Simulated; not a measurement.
BGePH: results and run times by method

BGePH has 4 atoms, and is taken here as neutral and with spin multiplicity 6, which need not be its ground state. A run at the CCSDT(Q)/cc-pVDZ level (64 basis functions) took 1.8 min, on 1 thread of an Arm Neoverse V2.

Neighbour distances: B–Ge 1.96 Å, B–P 1.91 Å, P–H 1.43 Å. Single points, computed with an electronic-structure code. Hardware for each run: 1 thread of an Arm Neoverse V2.

Method            Basis                   Energy (hartree)  Correlation energy (hartree)  Dipole (D)  Wall time  Notes
PBE               cc-pVDZ (64 functions)  −2443.01405       –                             –           6.0 s      unrestricted
r²SCAN            cc-pVDZ (64 functions)  −2443.47864       –                             0.51        9.0 s      unrestricted; also forces
HF                cc-pVDZ (64 functions)  −2441.16075       –                             –           2.7 s      unrestricted
B3LYP             cc-pVDZ (64 functions)  −2443.58599       –                             –           4.9 s      unrestricted
BHLYP             cc-pVDZ (64 functions)  −2443.48971       –                             –           4.8 s      unrestricted
CAM-B3LYP         cc-pVDZ (64 functions)  −2443.61934       –                             –           5.0 s      unrestricted
B2PLYP            cc-pVDZ (64 functions)  −2442.94038       –                             –           5.0 s      20 frozen orbitals; unrestricted
MP2               6-31G (53 functions)    −2441.09848       −0.31295                      –           2.8 s      no frozen orbitals; restricted open-shell
RPA@PBE           cc-pVDZ (64 functions)  −2441.52228       −0.40437                      –           7.5 s      20 frozen orbitals; unrestricted
SC-NEVPT2(13,11)  cc-pVDZ (64 functions)  −2441.35090       –                             –           13 s       frozen core; restricted open-shell
CCSD(T)           cc-pVDZ (64 functions)  −2441.40582       −0.24507                      –           20 s       20 frozen orbitals; unrestricted; also forces
CCSDT(Q)          cc-pVDZ (64 functions)  −2441.40848       −0.24773                      –           1.8 min    20 frozen orbitals; unrestricted

No ratio to PBE/cc-pVDZ is drawn for the higher levels, because of different settings or searches for a lower state. CCSDT(Q)/cc-pVDZ lies 2.66 millihartree below CCSD(T)/cc-pVDZ.

The CCSDT(Q)/cc-pVDZ run was launched with:
    dft run in.yaml --threads 1 --pin off --events-out ev --progress --plain --max-ram 2393MiB

Times are wall-clock times, each measured once on a shared host, where other jobs can slow it. The program was a development build of December 2026, and later builds may differ in speed. Unless noted, its times include a search for a lower state from other starts. The results hold for the settings shown, and need not be converged.
